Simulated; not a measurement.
# The cost of calculations on C2H3AlBF

C2H3AlBF (SMILES [BH2][Al]([F])[C]#C) has 8 atoms, and is taken here as neutral and with spin multiplicity 1. A run at the r²SCAN-D4/def2-SVP level (89 basis functions) finished in 3.9 s, on 1 thread of an Intel Xeon at 2.5 GHz (Skylake/Cascade Lake). Every run below took under ten seconds.

Neighbour distances include: Al–F 1.66 Å, Al–C 1.95 Å, Al–B 2.07 Å, C–C 1.21 Å. Single points, run with an electronic-structure code. Each run used 1 thread of an Intel Xeon at 2.5 GHz (Skylake/Cascade Lake).
- r²SCAN-D4 (def2-SVP, 89 functions; no search from other starts): 3.9 s; energy −444.73003 hartree
- HF (STO-3G, 32 functions): 0.75 s; energy −437.92284 hartree

No ratio is drawn from the two times, since the runs differ in settings.

The r²SCAN-D4/def2-SVP run was launched with `dft run input.yaml --threads 1 --pin off --max-ram 2610MiB --events-out events.jsonl --progress --plain --runs-dir runs`.

Times are wall-clock times, each measured once on a shared host, where other jobs can slow it. The program was a development build of December 2026, and later builds may differ in speed. Unless noted, its times include a search for a lower state from other starts. The results hold for the settings shown, and need not be converged.
